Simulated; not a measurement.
# The cost of calculations on CHBClSi

CHBClSi (SMILES [Si-]#CBCl) has 5 atoms, and is taken here with a charge of −1 and with spin multiplicity 1. A run at the CCSD(T)/def2-SVPD level (99 basis functions) needed 19 s, on 1 thread of an Intel Xeon at 2.5 GHz (Skylake/Cascade Lake). Every run below took under a minute.

Neighbour distances: B–Cl 1.87 Å, Si–C 1.67 Å, B–C 1.46 Å, B–H 1.21 Å. Single points, run with an electronic-structure code. Each run used 1 thread of an Intel Xeon at 2.5 GHz (Skylake/Cascade Lake).

| Method | Basis | Energy (hartree) | Correlation energy (hartree) | HOMO–LUMO gap (eV) | Wall time | Notes |
| --- | --- | --- | --- | --- | --- | --- |
| PBE0 | def2-TZVPD (172 functions) | −812.95518 | – | 3.77 | 14 s | also forces |
| MP2 | def2-TZVPPD (190 functions) | −812.16493 | −0.56318 | – | 18 s | 12 frozen orbitals |
| CCSD(T) | def2-SVPD (99 functions) | −811.80729 | −0.52201 | – | 19 s | 12 frozen orbitals |

No ratio to PBE0/def2-TZVPD is drawn for MP2/def2-TZVPPD or CCSD(T)/def2-SVPD, since the runs differ in settings.

Another geometry was used too. Neighbour distances: B–Cl 2.09 Å, Si–C 1.72 Å, B–C 1.40 Å, B–H 1.19 Å. Single point, computed with an electronic-structure code. Settings: def2-SVPD (99 functions); no search from other starts. r²SCAN-D4 took 5.7 s on 1 thread of an Intel Xeon at 2.5 GHz (Skylake/Cascade Lake). Result: energy −812.89388 hartree.

The CCSD(T)/def2-SVPD run was launched with `dft run input.yaml --threads 1 --pin off --max-ram 2610MiB --events-out events.jsonl --progress --plain --runs-dir runs`.

Times are wall-clock times, each measured once on a shared host, where other jobs can slow it. The times of the program are those of a development build of December 2026. Unless noted, its times include a search for a lower state from other starts. The results hold for the settings shown, and need not be converged.
